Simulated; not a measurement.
The cost of calculations on FeGa31P32

The system is a supercell of composition FeGa31P32 with a charge of −1 per cell. A run at the HSE06 level (64 atoms, 1×1×1 shifted k mesh) needed 26 s, on one NVIDIA GB200 GPU and 8 threads of an Arm Neoverse V2. Every run below took under a minute.

Cell: 64 atoms, edges of 10.877 Å, angles of 90°, 20.11 Å³ per atom. Single point with forces, populations and analysis of states, computed with an electronic-structure code. Settings: plane waves to 420 eV with PAW; a 1×1×1 shifted k mesh; no spin polarisation; symmetry off. HSE06 took 26 s on one NVIDIA GB200 GPU and 8 threads of an Arm Neoverse V2. Result: gap 1.74 eV, largest force 0.921 eV/Å.

The forces show that the atoms are well away from equilibrium.

Starting cell: 64 atoms, edges of 10.877 Å, angles of 90°, 20.11 Å³ per atom. Its atoms' positions may differ from those above. Relaxation of the atoms, computed with an electronic-structure code. Further output: populations. Settings: plane waves to 420 eV with PAW; a 1×1×1 shifted k mesh; no spin polarisation; symmetry off. PBEsol took 4.7 s on one NVIDIA GB200 GPU and 8 threads of an Arm Neoverse V2. Result: gap 0.46 eV.

The HSE06 run was launched with:
    dft run in.yaml --threads 8 --pin off --max-ram 118750MiB --runs-dir r --events-out ev --progress --plain --backend cuda --devices 0, --max-vram 170GiB

Times are wall-clock times, each measured once on a host shared with other jobs, which makes it rough. Other jobs may have used the GPU too. The program was a development build of December 2026, and later builds may differ in speed. Gaps lie between the cell's highest filled and lowest empty level on the k mesh. The results hold for the settings shown, and need not be converged.
